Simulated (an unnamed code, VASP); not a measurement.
# Timings for SbSI: PBE, HSE06 and more

The system is a slab of composition SbSI. A run at the HSE06 level (3 atoms, 6×6×1 k mesh) took 79 s in the unnamed code, on 4 threads of an AMD EPYC 9R45 (Zen 5).

Cell: 3 atoms, edges of 3.954, 3.954 and 30.590 Å, angles of 90°, 90° and 120°. Single points with forces, stress and bands on a path, computed with the unnamed code. Settings: no spin polarisation.

| Method | Basis | k mesh | Gap (eV) | Largest force (eV/Å) | Wall time | Hardware | Notes |
| --- | --- | --- | --- | --- | --- | --- | --- |
| PBE | PAW, 420 eV | 12×12×1 | 1.15 | 0.115 | 2.9 s | 4 threads, AMD EPYC 9R45 (Zen 5) |  |
| r²SCAN | PAW, 500 eV | 12×12×1 | 1.37 | 0.004 | 5.1 s | 4 threads, AMD EPYC 9R45 (Zen 5) |  |
| HF | PAW, 420 eV | 6×6×1 | 6.34 | 0.510 | 1.9 min | 4 threads, AMD EPYC 9R45 (Zen 5) | also fields on a grid |
| HSE06 | PAW, 420 eV | 6×6×1 | 1.70 | 0.189 | 79 s | 4 threads, AMD EPYC 9R45 (Zen 5) | also fields on a grid |
| HSE06 | PAW, 420 eV | 6×6×1 | 1.70 | 0.189 | 36 s | 1 × NVIDIA H100 + 2 threads, AMD EPYC 7R13 (Zen 3) |  |
| PBE0 | PAW, 420 eV | 6×6×1 | 2.36 | 0.201 | 73 s | 4 threads, AMD EPYC 9R45 (Zen 5) |  |

At the same numerical settings on the same kind of machine, HSE06 (CPU) took about 0.68 times as long as HF. A ratio under one can come from fewer iterations or a quieter host. No ratio to HF is drawn for HSE06 (GPU) or PBE0, since the runs differ in hardware or settings.

The cell is the same as above. Single points with forces and stress, run with VASP 6.6.1. Settings: a 6×6×1 k mesh; no spin polarisation.

| Method | Basis | Gap (eV) | Largest force (eV/Å) | Hardware | Notes |
| --- | --- | --- | --- | --- | --- |
| PBE | PAW (I, S, Sb), 400 eV | 1.14 | 0.109 | 1 MPI rank, AMD EPYC (Zen 5) | also fields on a grid |
| r²SCAN | PAW (I, S, Sb), 440 eV | 1.36 | 0.024 | 1 MPI rank, Intel Xeon |  |
| HSE06 | PAW (I, S, Sb), 400 eV | 1.69 | 0.259 | 1 MPI rank, Intel Xeon Platinum 8375C (Ice Lake) | also fields on a grid |

The gap is 0.55 eV wider with HSE06 than with PBE.

The starting cell is the same as above. Relaxation of the atoms and part of the cell, run with the unnamed code. Further output: fields on a grid. Settings: plane waves to 420 eV with PAW; a 6×6×1 k mesh; no spin polarisation. HSE06 took 3.8 min on 4 threads of an AMD EPYC 9R45 (Zen 5). Result: gap 1.73 eV.

Another structure of this composition, at the start: 3 atoms, edges of 3.979, 3.979 and 30.590 Å, angles of 90°, 90° and 120°. Relaxations of the atoms and part of the cell, computed with the unnamed code. Settings: a 6×6×1 k mesh; no spin polarisation. Each one ran with 4 threads of an AMD EPYC 9R45 (Zen 5).

| Method | Basis | Gap (eV) | Wall time | Notes |
| --- | --- | --- | --- | --- |
| PBEsol | PAW, 420 eV | 1.05 | 3.9 s |  |
| r²SCAN | PAW, 500 eV | 1.37 | 10 s | also fields on a grid |

No ratio is drawn from the two times, since the runs differ in settings.

The HSE06 (unnamed code, single point, CPU) run was launched with `dft run input.yaml --threads 4 --pin off --max-ram 5529MiB --backend cpu --events-out ev --progress --plain --runs-dir out`.

Times are wall-clock times, each measured once on a shared host, where other jobs can slow it. Other jobs may have used the GPU too. The unnamed code was a development build of December 2026, and later builds may differ in speed. Gaps lie between the cell's highest filled and lowest empty level on the k mesh. Results belong to these settings; their convergence is not shown here.
